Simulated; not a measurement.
# C3H9Sb: results and run times by method

C3H9Sb has 13 atoms, and is taken here as neutral and with spin multiplicity 3, which need not be its ground state. A run at the PBE0-D4/def2-TZVP level (197 basis functions) needed 9.5 s, on 4 threads of an Arm Neoverse V2.

Neighbour distances: C–Sb 2.17 Å, C–H 1.10 Å. Single points, computed with an electronic-structure code. Settings: def2-TZVP (197 functions); unrestricted; no search from other starts; core potential. Each run used 4 threads of an Arm Neoverse V2.
- PBE-D4 (started from an earlier run): 6.0 s; energy −359.69074 hartree
- r²SCAN-D4 (started from an earlier run): 15 s; energy −359.88062 hartree
- PBE0-D4: 9.5 s; energy −359.72248 hartree

No ratio to PBE-D4 is drawn for r²SCAN-D4 or PBE0-D4, because of different settings or a start from an earlier run.

The PBE0-D4 run was launched with `dft run in.yaml --threads 4 --pin off --events-out ev --progress --plain --max-ram 3916MiB`.

Times are wall-clock times, each measured once on a shared host, where other jobs can slow it. The times of the program are those of a development build of December 2026. The results hold for the settings shown, and need not be converged.
